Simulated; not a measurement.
# The cost of calculations on Cu2Sn2

Cu2Sn2 has 4 atoms, and is taken here as neutral and with spin multiplicity 3, which need not be its ground state. A run at the PBE0-D4/def2-TZVP level (190 basis functions) finished in 12 s, on 4 threads of an Arm Neoverse V1.

Neighbour distances: Sn–Sn 2.87 Å, Cu–Sn 2.62 Å, Cu–Cu 2.52 Å. Single points, computed with an electronic-structure code. Settings: def2-TZVP (190 functions); unrestricted; no search from other starts; core potential. Each run used 4 threads of an Arm Neoverse V1.

| Method | Energy (hartree) | Wall time | Notes |
| --- | --- | --- | --- |
| PBE-D4 | −3709.26423 | 4.8 s | started from an earlier run |
| r²SCAN-D4 | −3709.86844 | 12 s | started from an earlier run |
| PBE0-D4 | −3709.25069 | 12 s |  |

No ratio to PBE-D4 is drawn for r²SCAN-D4 or PBE0-D4, because of different settings or a start from an earlier run.

The PBE0-D4 run was launched with `dft run in.yaml --threads 4 --pin off --events-out ev --progress --plain --max-ram 4787MiB`.

Each time is the wall time of a single run on a host shared with other jobs, which makes it rough. The program was a development build of December 2026, and later builds may differ in speed. Results belong to these settings; their convergence is not shown here.
